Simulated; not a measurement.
# How long does HSE06 take for LiSi47C47?

The system is a supercell of composition LiSi47C47 with a charge of +2 per cell. A run at the HSE06 level (95 atoms, 1×1×1 shifted k mesh) finished in 4.2 min, on 8 threads of an Intel Xeon Platinum 8488C (Sapphire Rapids), building on an earlier run.

Cell: 95 atoms, edges of 10.718, 10.718 and 10.129 Å, angles of 90°, 90° and 120°, 10.61 Å³ per atom. Single points with forces, computed with an electronic-structure code. Settings: spin-polarised; total moment held. Each one ran with 8 threads of an Intel Xeon Platinum 8488C (Sapphire Rapids).

| Method | Basis | k mesh | Gap (eV) | Largest force (eV/Å) | Net moment (μB) | Wall time | Notes |
| --- | --- | --- | --- | --- | --- | --- | --- |
| PBE | PAW (an earlier set), 420 eV | 2×2×2 shifted | 0.26 | 0.071 | 1.00 | 73 s | started from an earlier run; also populations, field gradients and analysis of states |
| r²SCAN | PAW (an earlier set), 500 eV | 1×1×1 shifted | 0.60 | 0.471 | 1.00 | 26 s |  |
| HSE06 | PAW (an earlier set), 420 eV | 1×1×1 shifted | – | 0.473 | – | 4.2 min | started from an earlier run; also populations, field gradients and analysis of states |

No ratio to PBE is drawn for r²SCAN or HSE06, since the runs differ in settings. At one k point in this cell, the results of HSE06 may be off.

The HSE06 run was launched with `dft run input.yaml --threads 8 --pin off --max-ram 19783MiB --backend cpu --events-out ev --progress --plain --runs-dir out`.

Times are wall-clock times, each measured once on a host shared with other jobs, which makes it rough. The times of the program are those of a development build of December 2026. With spin, its times can include a search for a lower state. Gaps lie between the cell's highest filled and lowest empty level on the k mesh. The results hold for the settings shown, and need not be converged.
